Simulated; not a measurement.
# The cost of calculations on BNH7OF

BNH7OF has 11 atoms, and is taken here as neutral and with spin multiplicity 1. A geometry optimisation at the PBE0/STO-3G level (27 basis functions) finished in 51 s, on 1 thread of an Arm Neoverse N1. Every run below took under a minute.

Neighbour distances at the start include: B–N 1.45 Å, F–H 0.95 Å, O–H 1.00 to 1.02 Å, N–H 1.04 Å. No bond of normal length joins BNH4, HF and H2O, which come within 2.25 Å. Geometry optimisation, run with an electronic-structure code. Settings: STO-3G (27 functions). PBE0 took 51 s on 1 thread of an Arm Neoverse N1. Result: energy −255.15900 hartree, dipole 3.28 D.

Neighbour distances at the start include: B–N 1.48 Å, F–H 0.93 Å, O–H 0.98 Å, N–H 1.02 Å. No bond of normal length joins BNH4, H2O and HF, which come within 2.17 Å. Geometry optimisation, run with an electronic-structure code. Settings: 6-31G* (74 functions). PBE-D4 took 11 s on 2 threads of an AMD EPYC 9R45 (Zen 5). Result: energy −258.62863 hartree, dipole 4.07 D.

The PBE0/STO-3G run was launched with `dft run input.yaml --threads 1 --pin off --max-ram 2048MiB --backend cpu --events-out ev --progress --plain --runs-dir out`.

Times are wall-clock times, each measured once on a shared host, where other jobs can slow it. The times of the program are those of a development build of December 2026. Unless noted, its times include a search for a lower state from other starts. Results belong to these settings; their convergence is not shown here.
